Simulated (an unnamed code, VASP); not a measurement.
# What PBE and HSE06 cost for FeB

The system is a crystal of composition FeB. A relaxation of cell and atoms at the HSE06 level (2 atoms, 6×6×6 k mesh) needed 18 min in VASP, with 4 MPI ranks on an Intel Xeon Platinum 8375C (Ice Lake).

Starting cell: 2 atoms, space group Pm-3m, edges of 2.484 Å, angles of 90°, 7.67 Å³ per atom. Relaxations of cell and atoms, computed with VASP 6.6.1. Further output: populations. Settings: plane waves to 600 eV with PAW (B, Fe); spin-polarised.

| Method | k mesh | Relaxed volume (Å³/atom) | Gap (eV) | Net moment (μB) | Wall time | Hardware |
| --- | --- | --- | --- | --- | --- | --- |
| PBE | 11×11×11 | 7.70 | none | 0.42 | 28 s | 1 MPI rank, Intel Xeon 6975P-C (Granite Rapids) |
| HF | 6×6×6 | 11.25 | none | 2.81 | 30 min | 4 MPI ranks, Intel Xeon Platinum 8375C (Ice Lake) |
| HSE06 | 6×6×6 | 7.47 | none | 0.75 | 18 min | 4 MPI ranks, Intel Xeon Platinum 8375C (Ice Lake) |
| PBE0 | 6×6×6 | 7.45 | none | 0.75 | 13 min | 4 MPI ranks, Intel Xeon Platinum 8488C (Sapphire Rapids) |

No ratio to PBE is drawn for HSE06 or PBE0, since the runs differ in hardware and settings. The times of HF, HSE06 and PBE0 include a first relaxation with PBE, which took 7.4 s, 9.1 s and 8.4 s. A busy host probably lengthened the run of PBE0.

The cell is the same as at the start above. Single points with forces and stress, computed with the unnamed code. Settings: plane waves to 420 eV with PAW; spin-polarised.

| Method | k mesh | Gap (eV) | Pressure (GPa) | Net moment (μB) | Hardware | Notes |
| --- | --- | --- | --- | --- | --- | --- |
| PBE | 11×11×11 | none | 0.1 | 0.00 | 1 thread, Intel Xeon at 2.3 GHz |  |
| HF | 6×6×6 | none | 78.5 | 2.55 | 1 × NVIDIA H100 + 2 threads, AMD EPYC 7R13 (Zen 3) | also fields on a grid |
| PBE0 | 6×6×6 | none | −10.9 | 0.75 | 1 × NVIDIA H100 + 2 threads, AMD EPYC 7R13 (Zen 3) | also fields on a grid |

No ratio to PBE is drawn for PBE0, since the runs differ in hardware and settings.

Each step of the HSE06 run was launched with `mpirun -np 4 vasp_std > vasp.out`.

Times are wall-clock times, each measured once on a host shared with other jobs, which makes it rough. Some runs may not have reached the lowest state. Results belong to these settings; their convergence is not shown here.
